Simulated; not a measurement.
The cost of calculations on C5H5OS

C5H5OS (SMILES Sc1ccc[o+]c1) has 12 atoms, and is taken here with a charge of +1 and with spin multiplicity 1. A run at the CCSD(T)/def2-SVP level (127 basis functions) took 25 s, on 2 threads of an Intel Xeon at 2.7 GHz. Every run below took under a minute.

Neighbour distances include: C–S 1.75 Å, C–O 1.32 Å, C–C 1.38 to 1.42 Å, S–H 1.35 Å. Single points, run with an electronic-structure code. Each run used 2 threads of an Intel Xeon at 2.7 GHz.

Method   Basis                       Energy (hartree)  Correlation energy (hartree)  Wall time  Notes
MP2      def2-TZVPP (298 functions)  −665.64871        −1.16897                      16 s       11 frozen orbitals
CCSD(T)  def2-SVP (127 functions)    −665.07073        −1.03376                      25 s       11 frozen orbitals

No cost ratio is given, since the runs differ in settings.

Another geometry was used too. Neighbour distances include: C–S 1.73 Å, C–O 1.30 to 1.31 Å, C–C 1.38 to 1.41 Å, S–H 1.34 Å. Single point, run with an electronic-structure code. Settings: def2-SVP (127 functions); no search from other starts. r²SCAN-D4 took 2.8 s on 2 threads of an Intel Xeon at 2.7 GHz. Result: energy −666.16234 hartree.

The CCSD(T)/def2-SVP run was launched with:
    dft run input.yaml --threads 2 --pin off --max-ram 4350MiB --events-out events.jsonl --progress --plain --runs-dir runs

Times are wall-clock times, each measured once on a shared host, where other jobs can slow it. The times of the program are those of a development build of December 2026. Unless noted, its times include a search for a lower state from other starts. The results hold for the settings shown, and need not be converged.
